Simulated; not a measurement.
C3H5FOSi: results and run times by method

C3H5FOSi (SMILES C#C[SiH](F)OC) has 11 atoms, and is taken here as neutral and with spin multiplicity 1. A run at the CCSD(T)/def2-TZVPP level (267 basis functions) needed 4.5 min, on 4 threads of an Arm Neoverse V1. Every run below took under five minutes.

Neighbour distances include: Si–F 1.59 Å, Si–O 1.62 Å, Si–C 1.82 Å, C–O 1.41 Å. Single points, run with an electronic-structure code. Each run used 4 threads of an Arm Neoverse V1.

Method     Basis                       Energy (hartree)  Correlation energy (hartree)  HOMO–LUMO gap (eV)  Dipole (D)  Wall time  Notes
LDA        def2-TZVPP (267 functions)  −578.63650        –                             5.69                –           1.4 s
BLYP-D4    def2-TZVPP (267 functions)  −582.01562        –                             5.82                –           2.5 s
B97M-V     def2-TZVPP (267 functions)  −581.93777        –                             6.40                –           11 s
r²SCAN-D4  def2-TZVPP (267 functions)  −581.89312        –                             6.33                2.11        5.5 s      also forces
HSE06-D4   def2-TZVPP (267 functions)  −581.60493        –                             7.38                –           3.7 s
LC-ωPBE    def2-TZVPP (267 functions)  −581.78714        –                             13.29               –           3.0 s
PBE0-D4    def2-TZVPP (267 functions)  −581.62610        –                             8.16                –           3.5 s
B2PLYP     def2-TZVPP (267 functions)  −581.74922        –                             –                   –           7.0 s      10 frozen orbitals
MP2        def2-QZVPP (505 functions)  −581.12499        −1.15307                      –                   –           28 s       10 frozen orbitals
RPA@PBE    def2-TZVPP (267 functions)  −581.57704        −1.69738                      –                   –           6.0 s      10 frozen orbitals
CCSD(T)    def2-TZVPP (267 functions)  −581.09231        −1.14348                      –                   –           4.5 min    10 frozen orbitals

With matching settings and hardware, B2PLYP/def2-TZVPP took about 4.8 times as long as LDA/def2-TZVPP, RPA@PBE/def2-TZVPP about 4.1 times and CCSD(T)/def2-TZVPP about 180 times. No ratio to LDA/def2-TZVPP is drawn for r²SCAN-D4/def2-TZVPP or MP2/def2-QZVPP, since the runs differ in settings.

The CCSD(T)/def2-TZVPP run was launched with:
    dft run in.yaml --threads 4 --pin off --events-out ev --progress --plain --max-ram 10444MiB

Times are wall-clock times, each measured once on a shared host, where other jobs can slow it. The program was a development build of December 2026, and later builds may differ in speed. Unless noted, its times include a search for a lower state from other starts. Results belong to these settings; their convergence is not shown here.
